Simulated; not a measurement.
# The cost of calculations on CH4Al2N

CH4Al2N has 8 atoms, and is taken here as neutral and with spin multiplicity 2. A run at the r²SCAN-D4/def2-SVP level (84 basis functions) took 4.2 s, on 2 threads of an Arm Neoverse V1. Every run below took under ten seconds.

Neighbour distances include: Al–Al 2.72 Å, Al–N 1.86 Å, Al–C 2.11 Å, C–N 1.25 Å. Single points, computed with an electronic-structure code. Settings: unrestricted. Each one ran with 2 threads of an Arm Neoverse V1.
- r²SCAN-D4 (def2-SVP, 84 functions; no search from other starts): 4.2 s; energy −579.70742 hartree
- HF (STO-3G, 32 functions): 0.30 s; energy −571.40907 hartree

No ratio is drawn from the two times, since the runs differ in settings. ⟨S²⟩ of the unrestricted determinant reaches 0.92, against 0.75 for a pure spin state.

The r²SCAN-D4/def2-SVP run was launched with `dft run input.yaml --threads 2 --pin off --max-ram 4350MiB --events-out events.jsonl --progress --plain --runs-dir runs`.

Times are wall-clock times, each measured once on a shared host, where other jobs can slow it. The times of the program are those of a development build of December 2026. Unless noted, its times include a search for a lower state from other starts. The results hold for the settings shown, and need not be converged.
